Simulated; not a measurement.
# KYTe2: results and run times by method

The system is a crystal of composition KYTe2. A relaxation of cell and atoms at the r²SCAN+rVV10 level (4 atoms, 6×6×6 k mesh) finished in 5.8 min, on 2 threads of an Intel Xeon at 2.5 GHz (Skylake/Cascade Lake). Every run below took under ten minutes.

Starting cell: 4 atoms, space group R3m, edges of 9.481 Å, angles of 30.1°, 47.33 Å³ per atom. Relaxation of cell and atoms, run with an electronic-structure code. Settings: plane waves to 500 eV with PAW; a 6×6×6 k mesh; no spin polarisation. r²SCAN+rVV10 took 5.8 min on 2 threads of an Intel Xeon at 2.5 GHz (Skylake/Cascade Lake). Result: relaxed volume 47.92 Å³/atom, gap 1.71 eV.

Starting cell: 4 atoms, space group R3m, edges of 8.069 Å, angles of 33.6°, 35.73 Å³ per atom. Relaxation of cell and atoms, run with an electronic-structure code. Settings: plane waves to 420 eV with PAW; a 6×6×6 k mesh; no spin polarisation. PBEsol took 3.1 min on 2 threads of an Intel Xeon at 2.5 GHz (Skylake/Cascade Lake). Result: relaxed volume 47.33 Å³/atom, gap 1.48 eV.

The r²SCAN+rVV10 run was launched with `dft run input.yaml --threads 2 --pin off --max-ram 2211MiB --backend cpu --events-out ev --progress --plain --runs-dir out`.

Times are wall-clock times, each measured once on a host shared with other jobs, which makes it rough. The program was a development build of December 2026, and later builds may differ in speed. Gaps are read on the k mesh, which can miss the band edges. Results belong to these settings; their convergence is not shown here.
